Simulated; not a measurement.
# MgGa63O96: results and run times by method

The system is a supercell of composition MgGa63O96 with a charge of −1 per cell. A run at the HSE06 level (160 atoms, 1×1×1 k mesh) took 37 s, on one NVIDIA H100 GPU and 4 threads of an AMD EPYC 7R13 (Zen 3), building on an earlier run. Every run below took under a minute.

Cell: 160 atoms, edges of 12.456, 12.333 and 11.754 Å, angles of 90°, 103.7° and 90°, 10.96 Å³ per atom. Single points with forces, run with an electronic-structure code. Settings: no spin polarisation. Each run used one NVIDIA H100 GPU and 4 threads of an AMD EPYC 7R13 (Zen 3).

| Method | Basis | k mesh | Gap (eV) | Largest force (eV/Å) | Wall time | Notes |
| --- | --- | --- | --- | --- | --- | --- |
| PBE | PAW (an earlier set), 420 eV | 2×2×2 shifted | 2.55 | 0.029 | 34 s | started from an earlier run; also populations and analysis of states |
| r²SCAN | PAW (an earlier set), 500 eV | 1×1×1 | 2.55 | 0.310 | 5.6 s |  |
| HSE06 | PAW (an earlier set), 420 eV | 1×1×1 | 3.70 | 0.383 | 37 s | started from an earlier run; also populations and analysis of states |

No ratio to PBE is drawn for r²SCAN or HSE06, since the runs differ in settings.

Each time is the wall time of a single run on a shared host, where other jobs can slow it. Other jobs may have used the GPU too. The program was a development build of December 2026, and later builds may differ in speed. Gaps lie between the cell's highest filled and lowest empty level on the k mesh. Results belong to these settings; their convergence is not shown here.
